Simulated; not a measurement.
# VSi32C32 at 2 levels of theory: results, times and hardware

The system is a supercell of composition VSi32C32 with a charge of +3 per cell. A run at the HSE06 level (65 atoms, 1×1×1 shifted k mesh) finished in 5.4 min, on 7 threads of an Arm Neoverse V2.

Cell: 65 atoms, edges of 8.714 Å, angles of 90°, 10.18 Å³ per atom. Single point with forces, populations and analysis of states, run with an electronic-structure code. Settings: plane waves to 420 eV with PAW; a 1×1×1 shifted k mesh; spin-polarised; symmetry off. HSE06 took 5.4 min on 7 threads of an Arm Neoverse V2. Result: largest force 0.234 eV/Å.

At one k point in this cell, the results of HSE06 may be off.

Starting cell: 65 atoms, edges of 8.714 Å, angles of 90°, 10.18 Å³ per atom. Its atoms' positions may differ from those above. Relaxation of the atoms, computed with an electronic-structure code. Further output: populations. Settings: plane waves to 420 eV with PAW; a 1×1×1 shifted k mesh; no spin polarisation; symmetry off. PBEsol took 39 s on 7 threads of an Arm Neoverse V2. Result: gap 0.11 eV.

The HSE06 run was launched with `dft run in.yaml --threads 7 --pin off --max-ram 13300MiB --runs-dir r --events-out ev --progress --plain`.

Times are wall-clock times, each measured once on a shared host, where other jobs can slow it. The times of the program are those of a development build of December 2026. With spin, its times can include a search for a lower state. Gaps lie between the cell's highest filled and lowest empty level on the k mesh. The 1×1×1 mesh is coarse, and a denser one would cost more. Results belong to these settings; their convergence is not shown here.
